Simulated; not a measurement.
GaSi2H2OF at 2 levels of theory: results, times and hardware

GaSi2H2OF has 7 atoms, and is taken here as neutral and with spin multiplicity 1. A run at the r²SCAN-D4/def2-SVP level (106 basis functions) took 1.1 s, on 2 threads of an Intel Xeon 6975P-C (Granite Rapids). Every run below took under ten seconds.

Neighbour distances: Ga–Si 2.64 to 2.65 Å, Ga–F 1.93 Å, Si–O 1.62 to 1.63 Å. No bond of normal length joins GaSi2OF, H and H, which come within 0.80 Å. Single points, run with an electronic-structure code. Each run used 2 threads of an Intel Xeon 6975P-C (Granite Rapids).

Method     Basis                     Energy (hartree)  HOMO–LUMO gap (eV)  Wall time  Notes
r²SCAN-D4  def2-SVP (106 functions)  −2679.37321       1.14                1.1 s      no search from other starts
HF         STO-3G (48 functions)     −2644.95420       –                   0.60 s

No cost ratio is given, since the runs differ in settings.

The r²SCAN-D4/def2-SVP run was launched with:
    dft run input.yaml --threads 2 --pin off --max-ram 4350MiB --events-out events.jsonl --progress --plain --runs-dir runs

Times are wall-clock times, each measured once on a host shared with other jobs, which makes it rough. The program was a development build of December 2026, and later builds may differ in speed. Unless noted, its times include a search for a lower state from other starts. Results belong to these settings; their convergence is not shown here.
